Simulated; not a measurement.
# Timings for CH5BrSSi: PBE, CCSD(T) and more

CH5BrSSi has 9 atoms, and is taken here as neutral and with spin multiplicity 1. A run at the CCSD(T)/def2-TZVPP level (233 basis functions) needed 84 s, on 8 threads of an Arm Neoverse V1. Every run below took under five minutes.

Neighbour distances include: Si–S 1.96 Å, Si–C 1.85 Å, Br–H 1.44 Å, Si–H 1.49 Å. No bond of normal length joins CH4SSi and HBr, which come within 2.59 Å. The geometry need not be a minimum. Single points, run with an electronic-structure code. Each one ran with 8 threads of an Arm Neoverse V1.

| Method | Basis | Energy (hartree) | Correlation energy (hartree) | HOMO–LUMO gap (eV) | Wall time | Notes |
| --- | --- | --- | --- | --- | --- | --- |
| BLYP-D4 | def2-TZVPP (233 functions) | −3303.02869 | – | – | 1.3 s |  |
| PBE-D4 | def2-TZVPP (233 functions) | −3302.25897 | – | – | 1.3 s |  |
| B97M-V | def2-TZVPP (233 functions) | −3302.38345 | – | – | 4.7 s |  |
| r²SCAN-D4 | def2-TZVPP (233 functions) | −3302.92572 | – | – | 2.9 s |  |
| HF | STO-3G (46 functions) | −3263.69984 | – | – | 0.15 s |  |
| B3LYP-D4 | def2-TZVPP (233 functions) | −3303.10208 | – | – | 1.8 s |  |
| PBE0-D4 | def2-TZVPP (233 functions) | −3302.41421 | – | 5.00 | 2.2 s |  |
| ωB97M-V | def2-TZVPP (233 functions) | −3302.80055 | – | – | 6.0 s |  |
| PBE-QIDH | def2-TZVPP (233 functions) | −3301.92117 | – | – | 3.6 s | 20 frozen orbitals |
| MP2 | def2-QZVPP (436 functions) | −3300.90418 | −1.11629 | – | 20 s | 20 frozen orbitals |
| RPA@PBE | def2-TZVPP (233 functions) | −3300.91548 | −1.25467 | – | 2.8 s | 20 frozen orbitals |
| CCSD(T) | def2-TZVPP (233 functions) | −3300.55621 | −0.83972 | – | 84 s | 20 frozen orbitals |

At the same numerical settings on the same kind of machine, PBE-QIDH/def2-TZVPP took about 2.8 times as long as PBE-D4/def2-TZVPP, RPA@PBE/def2-TZVPP about 2.2 times and CCSD(T)/def2-TZVPP about 65 times. No ratio to PBE-D4/def2-TZVPP is drawn for MP2/def2-QZVPP, since the runs differ in settings.

The CCSD(T)/def2-TZVPP run was launched with `dft run in.yaml --threads 8 --pin off --events-out ev --progress --plain --max-ram 19148MiB`.

Each time is the wall time of a single run on a host shared with other jobs, which makes it rough. The program was a development build of December 2026, and later builds may differ in speed. Unless noted, its times include a search for a lower state from other starts. The results hold for the settings shown, and need not be converged.
